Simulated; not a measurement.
# The cost of calculations on BeGa35N35

The system is a supercell of composition BeGa35N35 with a charge of +1 per cell. A run at the HSE06 level (71 atoms, 1×1×1 shifted k mesh) took 68 s, on one NVIDIA H100 GPU and 4 threads of an AMD EPYC 7R13 (Zen 3), building on an earlier run. Every run below took under five minutes.

Cell: 71 atoms, edges of 9.656, 9.656 and 10.487 Å, angles of 90°, 90° and 120°, 11.93 Å³ per atom. Single points with forces, computed with an electronic-structure code. Settings: spin-polarised; total moment held. Each run used one NVIDIA H100 GPU and 4 threads of an AMD EPYC 7R13 (Zen 3).
- PBE (plane waves to 420 eV with PAW (an earlier set); 2×2×2 shifted mesh; started from an earlier run; also populations, field gradients and analysis of states): 25 s; gap 0.49 eV, largest force 0.047 eV/Å, net moment 1.00 μB
- r²SCAN (plane waves to 500 eV with PAW (an earlier set); 2×2×2 shifted mesh): 16 s; gap 0.82 eV, largest force 0.262 eV/Å, net moment 1.00 μB
- HSE06 (plane waves to 420 eV with PAW (an earlier set); 1×1×1 shifted mesh; started from an earlier run; also populations, field gradients and analysis of states): 68 s; gap 1.47 eV, largest force 0.383 eV/Å, net moment 1.00 μB

No ratio to PBE is drawn for r²SCAN or HSE06, since the runs differ in settings.

Times are wall-clock times, each measured once on a shared host, where other jobs can slow it. Other jobs may have used the GPU too. The times of the program are those of a development build of December 2026. With spin, its times can include a search for a lower state. Gaps lie between the cell's highest filled and lowest empty level on the k mesh. The 1×1×1 mesh is coarse, and a denser one would cost more. The results hold for the settings shown, and need not be converged.
